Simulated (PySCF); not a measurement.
How long does PBE0 take for C5H9NO2?

C5H9NO2 (SMILES [H]N=CC1CCOCO1) has 17 atoms, and is taken here as neutral and with spin multiplicity 1. A TDDFT calculation at the PBE0/def2-SVPD level (238 basis functions) needed 38 s in PySCF, on 1 thread of an Arm Neoverse V2. Every run below took under a minute.

Neighbour distances include: C–O 1.39 to 1.42 Å, C–N 1.25 Å, C–C 1.51 to 1.54 Å, N–H 1.02 Å. TDDFT calculations with polarisability, computed with PySCF 2.14.0 (with in-house routines). Settings: density fitting. Each one ran with 1 thread of an Arm Neoverse V2.

Method  Basis                      Lowest singlet excitation (eV)  HOMO–LUMO gap (eV)  Wall time  Notes
LDA     def2-SVP (157 functions)   4.98                            4.50                16 s       3 singlets
PBE0    def2-SVPD (238 functions)  5.26                            7.29                38 s       6 singlets and 2 triplets

No cost ratio is given, since the runs differ in settings.

Times are wall-clock times, each measured once on a host shared with other jobs, which makes it rough. Results belong to these settings; their convergence is not shown here.
